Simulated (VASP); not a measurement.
What LDA and r²SCAN cost for WCrB2

The system is a crystal of composition WCrB2. A run at the r²SCAN level (4 atoms, 9×9×9 k mesh) finished in 9.3 min in VASP, with 1 MPI rank on an Intel Xeon. Every run below took under ten minutes.

Cell: 4 atoms, space group Amm2, edges of 3.001, 4.360 and 4.360 Å, angles of 41.1°, 90° and 90°, 9.37 Å³ per atom. Single points with forces and stress, run with VASP 6.6.1. Each one ran with 1 MPI rank on an Intel Xeon.

Method  Basis                         k mesh    Gap (eV)  Pressure (GPa)  Largest force (eV/Å)  Wall time  Notes
LDA     PAW (B, Cr_pv, W_sv), 500 eV  12×12×12  none      −9.1            0.090                 7.8 min    spin-polarised; also populations
PBEsol  PAW (B, Cr_pv, W_sv), 500 eV  12×12×12  none      −3.2            0.036                 2.7 min    no spin polarisation; also fields on a grid
r²SCAN  PAW (B, Cr_pv, W_sv), 550 eV  9×9×9     none      0.0             0.028                 9.3 min    spin-polarised; also populations and fields on a grid

No ratio to LDA is drawn for r²SCAN, since the runs differ in settings. The time of r²SCAN includes a first step with PBE, which took 2.3 min.

Each step of the r²SCAN run was launched with:
    mpirun -np 1 vasp_std > vasp.out

Each time is the wall time of a single run on a host shared with other jobs, which makes it rough. Some runs may not have reached the lowest state. The results hold for the settings shown, and need not be converged.
